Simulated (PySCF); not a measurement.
# The cost of calculations on C3H10AsGa

C3H10AsGa (SMILES [H][As+]([H])([H])[GaH2-][CH]1CC1) has 15 atoms, and is taken here as neutral and with spin multiplicity 1. A TDDFT calculation at the PBE0/def2-SVPD level (216 basis functions) needed 35 s in PySCF, on 1 thread of an Arm Neoverse V2. Every run below took under five minutes.

Neighbour distances include: Ga–As 2.80 Å, Ga–C 2.00 Å, C–C 1.49 to 1.51 Å, As–H 1.49 to 1.50 Å. TDDFT calculations with polarisability, computed with PySCF 2.14.0 (with in-house routines). Settings: def2-SVPD (216 functions); density fitting.
- OPBE (3 singlets and 2 triplets): 61 s on 1 thread of an Arm Neoverse N1; lowest singlet excitation 4.44 eV, HOMO–LUMO gap 4.40 eV
- PBE0 (6 singlets and 2 triplets): 35 s on 1 thread of an Arm Neoverse V2; lowest singlet excitation 5.07 eV, HOMO–LUMO gap 6.25 eV

No cost ratio is given, since the runs differ in hardware and settings.

Times are wall-clock times, each measured once on a host shared with other jobs, which makes it rough. Results belong to these settings; their convergence is not shown here.
